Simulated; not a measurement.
# B2SiNH5O: results and run times by method

B2SiNH5O has 10 atoms, and is taken here with a charge of +1 and with spin multiplicity 2. A run at the B3LYP5/aug-cc-pVDZ level (164 basis functions) needed 57 s, on 2 threads of an Arm Neoverse V1.

Neighbour distances include: Si–O 1.67 Å, Si–N 1.72 Å, B–Si 2.16 Å, B–O 1.42 Å. Single points, run with an electronic-structure code. Settings: unrestricted. Hardware for each run: 2 threads of an Arm Neoverse V1.

| Method | Basis | Energy (hartree) | Wall time | Notes |
| --- | --- | --- | --- | --- |
| B3LYP5 | aug-cc-pVDZ (164 functions) | −471.75936 | 57 s |  |
| ωB97M-V | 6-31G (59 functions) | −471.64286 | 15 s | no search from other starts; also forces |

No ratio is drawn from the two times, since the runs differ in settings.

The B3LYP5/aug-cc-pVDZ run was launched with `dft run in.yaml --threads 2 --pin off --events-out ev --progress --plain --max-ram 4352MiB`.

Each time is the wall time of a single run on a shared host, where other jobs can slow it. The program was a development build of December 2026, and later builds may differ in speed. Unless noted, its times include a search for a lower state from other starts. Results belong to these settings; their convergence is not shown here.
